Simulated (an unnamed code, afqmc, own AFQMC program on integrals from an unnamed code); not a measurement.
The cost of calculations on BH4

BH4 has 5 atoms, and is taken here with a charge of +1 and with spin multiplicity 1. A run at the CCSD(T)/def2-QZVPP level (177 basis functions) took 4.2 s in the unnamed code, on one NVIDIA H100 GPU and 2 threads of an AMD EPYC 7R13 (Zen 3).

Neighbour distances: B–H 1.21 Å. The geometry need not be a minimum. Single points, run with the unnamed code.

Method          Basis                       Energy (hartree)  Correlation energy (hartree)  HOMO–LUMO gap (eV)  Wall time  Hardware                                            Notes
PBE             cc-pVDZ (34 functions)      −26.74552         –                             7.04                0.30 s     1 thread, Arm Neoverse V1
B97M-V          cc-pVDZ (34 functions)      −26.80726         –                             –                   1.6 s      1 thread, Arm Neoverse V1
r²SCAN          cc-pVDZ (34 functions)      −26.77673         –                             –                   0.90 s     1 thread, Arm Neoverse V1                           also forces
HF              cc-pVDZ (34 functions)      −26.55396         –                             –                   0.67 s     1 thread, Arm Neoverse V1                           unrestricted
B3LYP           cc-pVDZ (34 functions)      −26.80414         –                             –                   0.79 s     1 thread, Arm Neoverse V1
HSE06           cc-pVDZ (34 functions)      −26.74986         –                             –                   0.36 s     1 thread, Intel Xeon Platinum 8375C (Ice Lake)
r²SCANh         cc-pVDZ (34 functions)      −26.77401         –                             –                   0.75 s     1 thread, Arm Neoverse V1
B2PLYP          cc-pVDZ (34 functions)      −26.74841         –                             –                   0.48 s     1 thread, Arm Neoverse V1                           1 frozen orbital
MP2             aug-cc-pVDZ (59 functions)  −26.66759         −0.11281                      –                   0.57 s     1 thread, Intel Xeon Platinum 8375C (Ice Lake)      no frozen orbitals
RPA@PBE         cc-pVDZ (34 functions)      −26.77245         −0.22199                      –                   0.48 s     1 thread, Arm Neoverse V1                           1 frozen orbital
MRCISD+Q(2,2)   cc-pVDZ (34 functions)      −26.69101         –                             –                   0.33 s     1 thread, Arm Neoverse V1                           frozen core
SC-NEVPT2(2,2)  cc-pVDZ (34 functions)      −26.66303         –                             –                   0.18 s     1 thread, Arm Neoverse V1                           frozen core
CCSD(T)         cc-pVDZ (34 functions)      −26.68939         −0.13543                      –                   0.39 s     1 thread, Arm Neoverse V1                           1 frozen orbital; also forces
CCSD(T)         def2-QZVPP (177 functions)  −26.72901         −0.16363                      –                   4.2 s      1 × NVIDIA H100 + 2 threads, AMD EPYC 7R13 (Zen 3)  1 frozen orbital
BCCD(T)         cc-pVDZ (34 functions)      −26.68940         −0.13543                      –                   0.27 s     1 thread, Arm Neoverse V1                           1 frozen orbital
CCSDT           6-31G* (23 functions)       −26.66689         −0.11866                      –                   0.98 s     1 thread, AMD EPYC                                  1 frozen orbital
CCSDT(Q)        cc-pVDZ (34 functions)      −26.69009         −0.13613                      –                   0.90 s     1 thread, Arm Neoverse V1                           1 frozen orbital
CCSDTQ          cc-pVDZ (34 functions)      −26.69013         −0.13617                      –                   2.6 s      1 × NVIDIA H100 + 1 thread, AMD EPYC 7R13 (Zen 3)   1 frozen orbital
full CI         cc-pVDZ (34 functions)      −26.69013         –                             –                   15 s       1 thread, Arm Neoverse V1                           1 frozen orbital

On like hardware and at like settings, full CI/cc-pVDZ took about 9.1 times as long as B97M-V/cc-pVDZ. No ratio to B97M-V/cc-pVDZ is drawn for the other higher levels, because of different hardware or settings or a very short run. CCSDTQ/cc-pVDZ lies 0.74 millihartree below CCSD(T)/cc-pVDZ.

The geometry is the same as above. Single points, run with afqmc (an in-house AFQMC program). Settings: cc-pVDZ (34 functions); 6 correlated electrons; integrals made beforehand.

Method    Energy (hartree)  Hardware                                               Notes
AFQMC/HF  −26.69214         1 thread, Intel Xeon Platinum 8488C (Sapphire Rapids)  phaseless, with the HF trial state; statistical error 1.15 millihartree
AFQMC/HF  −26.69168         1 × NVIDIA H100 + 2 threads, AMD EPYC 7R13 (Zen 3)     phaseless, with the HF trial state; statistical error 0.74 millihartree

The CCSD(T)/def2-QZVPP run was launched with:
    dft run in.yaml --threads 2 --pin off --events-out ev --progress --plain --max-ram 24576MiB --backend cuda --devices 0, --max-vram 18GiB

Each time is the wall time of a single run on a host shared with other jobs, which makes it rough. Other jobs may have used the GPU too. The unnamed code was a development build of December 2026, and later builds may differ in speed. Unless noted, its times include a search for a lower state from other starts. The results hold for the settings shown, and need not be converged.
